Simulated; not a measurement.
# Timings for HfSi7O16: PBE, HSE06 and more

The system is a supercell of composition HfSi7O16 with a charge of −1 per cell. A run at the HSE06 level (24 atoms, 1×1×1 shifted k mesh) needed 33 s, on 8 threads of an Arm Neoverse V2, building on an earlier run. Every run below took under a minute.

Cell: 24 atoms, edges of 8.726, 8.726 and 7.186 Å, angles of 65.7°, 65.7° and 48.6°, 15.27 Å³ per atom. Single points with forces, run with an electronic-structure code. Settings: a 1×1×1 shifted k mesh; spin-polarised; total moment held. Each run used 8 threads of an Arm Neoverse V2.

| Method | Basis | Gap (eV) | Largest force (eV/Å) | Net moment (μB) | Wall time | Notes |
| --- | --- | --- | --- | --- | --- | --- |
| PBE | PAW (an earlier set), 550 eV | 0.63 | 0.015 | 1.00 | 4.7 s |  |
| r²SCAN | PAW (an earlier set), 500 eV | 1.04 | 0.538 | 1.00 | 8.7 s |  |
| HSE06 | PAW (an earlier set), 420 eV | 1.49 | 0.675 | 1.00 | 33 s | started from an earlier run; also populations, field gradients and analysis of states |

No ratio to PBE is drawn for r²SCAN or HSE06, since the runs differ in settings.

The HSE06 run was launched with `dft run input.yaml --threads 8 --pin off --max-ram 19783MiB --backend cpu --events-out ev --progress --plain --runs-dir out`.

Each time is the wall time of a single run on a shared host, where other jobs can slow it. The times of the program are those of a development build of December 2026. With spin, its times can include a search for a lower state. Gaps lie between the cell's highest filled and lowest empty level on the k mesh. The 1×1×1 mesh is coarse, and a denser one would cost more. The results hold for the settings shown, and need not be converged.
